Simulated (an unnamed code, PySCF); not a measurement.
The cost of calculations on C6H6OP2

C6H6OP2 (SMILES Cc1pcpcc1C=O) has 15 atoms, and is taken here as neutral and with spin multiplicity 1.

Neighbour distances: C–P 1.72 to 1.75 Å, C–O 1.20 Å, C–C 1.39 to 1.51 Å, C–H 1.09 to 1.10 Å. Single points, run with the unnamed code. Hardware for each run: 2 threads of an Intel Xeon at 2.7 GHz.

Method     Basis                     Energy (hartree)  Wall time  Notes
r²SCAN-D4  def2-SVP (164 functions)  −989.48621        4.5 s      no search from other starts
HF         STO-3G (59 functions)     −975.52289        1.1 s

No ratio is drawn from the two times, since the runs differ in settings.

Another geometry was used too. Neighbour distances: C–P 1.72 to 1.76 Å, C–O 1.20 Å, C–C 1.40 to 1.50 Å, C–H 1.09 to 1.11 Å. TDDFT calculation with polarisability, run with PySCF 2.14.0 (with in-house routines). Settings: def2-SVPD (239 functions); density fitting; PBE0 (6 singlets and 2 triplets). Result: lowest singlet excitation 3.32 eV, HOMO–LUMO gap 4.65 eV.

The r²SCAN-D4/def2-SVP run was launched with:
    dft run input.yaml --threads 2 --pin off --max-ram 5220MiB --events-out events.jsonl --progress --plain --runs-dir runs

Each time is the wall time of a single run on a shared host, where other jobs can slow it. The times of the unnamed code are those of a development build of December 2026. Unless noted, its times include a search for a lower state from other starts. Results belong to these settings; their convergence is not shown here.
